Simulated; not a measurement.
# BSiH6OF at 2 levels of theory: results, times and hardware

BSiH6OF has 10 atoms, and is taken here as neutral and with spin multiplicity 1. A geometry optimisation at the PBE0/6-31G* level (76 basis functions) needed 95 s, on 1 thread of an Intel Xeon Platinum 8488C (Sapphire Rapids).

Neighbour distances at the start include: B–Si 1.98 Å, B–F 1.34 Å, B–O 1.35 Å, Si–H 1.49 Å. No bond of normal length joins BSiH4OF and H2, which come within 2.40 Å. Geometry optimisation, run with an electronic-structure code. Settings: 6-31G* (76 functions). PBE0 took 95 s on 1 thread of an Intel Xeon Platinum 8488C (Sapphire Rapids). Result: energy −492.71488 hartree, dipole 1.55 D.

Neighbour distances at the start include: B–Si 1.98 Å, B–F 1.35 Å, B–O 1.37 Å, Si–H 1.50 to 1.51 Å. No bond of normal length joins BSiH4OF and H2, which come within 2.40 Å. Geometry optimisation, computed with an electronic-structure code. Settings: 6-31G* (76 functions). PBE-D4 took 49 s on 1 thread of an Arm Neoverse V1. Result: energy −492.67785 hartree, dipole 1.71 D.

The PBE0 run was launched with `dft run input.yaml --threads 1 --pin off --max-ram 2048MiB --backend cpu --events-out ev --progress --plain --runs-dir out`.

Each time is the wall time of a single run on a shared host, where other jobs can slow it. The times of the program are those of a development build of December 2026. Unless noted, its times include a search for a lower state from other starts. Results belong to these settings; their convergence is not shown here.
